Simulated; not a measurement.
# How long does r²SCAN take for Hf2Pd2Se2O3Br2?

The system is a periodic cell of composition Hf2Pd2Se2O3Br2. A run at the r²SCAN level (11 atoms, 6×6×6 k mesh) finished in 3.9 min, on 1 thread of an Intel Xeon 6975P-C (Granite Rapids). Every run below took under ten minutes.

Cell: 11 atoms, space group P1, edges of 5.761, 5.870 and 6.872 Å, angles of 96.3°, 102.5° and 95.1°, 20.36 Å³ per atom. Single points with forces and stress, computed with an electronic-structure code. Settings: a 6×6×6 k mesh; no spin polarisation. Hardware for each run: 1 thread of an Intel Xeon 6975P-C (Granite Rapids).

| Method | Basis | Gap (eV) | Pressure (GPa) | Largest force (eV/Å) | Wall time | Notes |
| --- | --- | --- | --- | --- | --- | --- |
| PBE | PAW, 420 eV | 0.17 | 0.0 | 0.005 | 9.7 min | also bands on a path, DOS, populations and fields on a grid |
| r²SCAN | PAW, 500 eV | 0.34 | −2.3 | 0.244 | 3.9 min |  |

No ratio is drawn from the two times, since the runs differ in settings.

The r²SCAN run was launched with `dft run input.yaml --threads 1 --pin off --max-ram 2816MiB --backend cpu --events-out ev --progress --plain --runs-dir out`.

Each time is the wall time of a single run on a shared host, where other jobs can slow it. The program was a development build of December 2026, and later builds may differ in speed. Gaps are read on the k mesh, which can miss the band edges. Results belong to these settings; their convergence is not shown here.
